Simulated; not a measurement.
# TaH3O4 at 2 levels of theory: results, times and hardware

TaH3O4 has 8 atoms, and is taken here with a charge of +1 and with spin multiplicity 2. A run at the B2PLYP/def2-TZVPD level (230 basis functions) finished in 2.4 min, on 4 threads of an Arm Neoverse V2. Every run below took under five minutes.

Neighbour distances: Ta–O 1.72 to 1.91 Å, O–H 0.96 Å. Single point, run with an electronic-structure code. Settings: def2-TZVPD (230 functions); unrestricted; core potential. PBE0 took 4.5 min on 2 threads of an Arm Neoverse V2. Result: energy −359.36570 hartree.

Neighbour distances: Ta–O 1.72 to 1.91 Å, O–H 0.96 Å. Single point with forces, computed with an electronic-structure code. Settings: def2-TZVPD (230 functions); unrestricted; density fitting; core potential. B2PLYP (4 frozen orbitals) took 2.4 min on 4 threads of an Arm Neoverse V2. Result: energy −359.39688 hartree.

The B2PLYP run was launched with `dft run in.yaml --threads 4 --pin off --events-out ev --progress --plain --max-ram 10444MiB`.

Times are wall-clock times, each measured once on a shared host, where other jobs can slow it. The program was a development build of December 2026, and later builds may differ in speed. Unless noted, its times include a search for a lower state from other starts. The results hold for the settings shown, and need not be converged.
